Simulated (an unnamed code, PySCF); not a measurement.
# The cost of calculations on C2H4FNOSi

C2H4FNOSi (SMILES C[SiH](F)N=C=O) has 10 atoms, and is taken here as neutral and with spin multiplicity 1. A run at the CCSD(T)/def2-TZVPP level (253 basis functions) finished in 3.1 min in the unnamed code, on 4 threads of an Arm Neoverse V2.

Neighbour distances include: Si–F 1.60 Å, Si–N 1.70 Å, Si–C 1.84 Å, C–O 1.16 Å. Single points, run with the unnamed code. Hardware for each run: 4 threads of an Arm Neoverse V2.

| Method | Basis | Energy (hartree) | Correlation energy (hartree) | HOMO–LUMO gap (eV) | Dipole (D) | Wall time | Notes |
| --- | --- | --- | --- | --- | --- | --- | --- |
| BLYP-D4 | def2-TZVPP (253 functions) | −598.16054 | – | 6.60 | – | 1.8 s |  |
| revPBE-D4 | def2-TZVPP (253 functions) | −598.06934 | – | 6.64 | – | 1.8 s |  |
| B97M-V | def2-TZVPP (253 functions) | −598.06985 | – | 7.34 | – | 8.0 s |  |
| r²SCAN-D4 | def2-TZVPP (253 functions) | −598.03245 | – | 7.27 | 2.49 | 4.3 s | also forces |
| BHLYP-D4 | def2-TZVPP (253 functions) | −598.06458 | – | 11.26 | – | 2.8 s |  |
| HSE06-D4 | def2-TZVPP (253 functions) | −597.73443 | – | 8.16 | – | 2.9 s |  |
| PBE0-D4 | def2-TZVPP (253 functions) | −597.75570 | – | 8.94 | – | 2.6 s |  |
| B2PLYP | def2-TZVPP (253 functions) | −597.88132 | – | – | – | 4.9 s | 10 frozen orbitals |
| MP2 | def2-QZVPP (475 functions) | −597.25065 | −1.19135 | – | – | 18 s | 10 frozen orbitals |
| RPA@PBE | def2-TZVPP (253 functions) | −597.68833 | −1.72644 | – | – | 4.6 s | 10 frozen orbitals |
| CCSD(T) | def2-TZVPP (253 functions) | −597.20546 | −1.16945 | – | – | 3.1 min | 10 frozen orbitals |

At the same numerical settings on the same kind of machine, B2PLYP/def2-TZVPP took about 2.7 times as long as BLYP-D4/def2-TZVPP, RPA@PBE/def2-TZVPP about 2.6 times and CCSD(T)/def2-TZVPP about 100 times. No ratio to BLYP-D4/def2-TZVPP is drawn for r²SCAN-D4/def2-TZVPP or MP2/def2-QZVPP, since the runs differ in settings.

Neighbour distances include: Si–F 1.60 Å, Si–N 1.70 Å, Si–C 1.84 Å, C–O 1.16 Å. Single point, run with PySCF 2.14.0. Settings: 6-31G* (96 functions), G₀W₀@BLYP, on 1 thread of an Arm Neoverse V1. Result: HOMO–LUMO gap 13.17 eV.

The GW gap is that between quasiparticle levels.

The CCSD(T)/def2-TZVPP run was launched with `dft run in.yaml --threads 4 --pin off --events-out ev --progress --plain --max-ram 10444MiB`.

Each time is the wall time of a single run on a shared host, where other jobs can slow it. The unnamed code was a development build of December 2026, and later builds may differ in speed. Unless noted, its times include a search for a lower state from other starts. The results hold for the settings shown, and need not be converged.
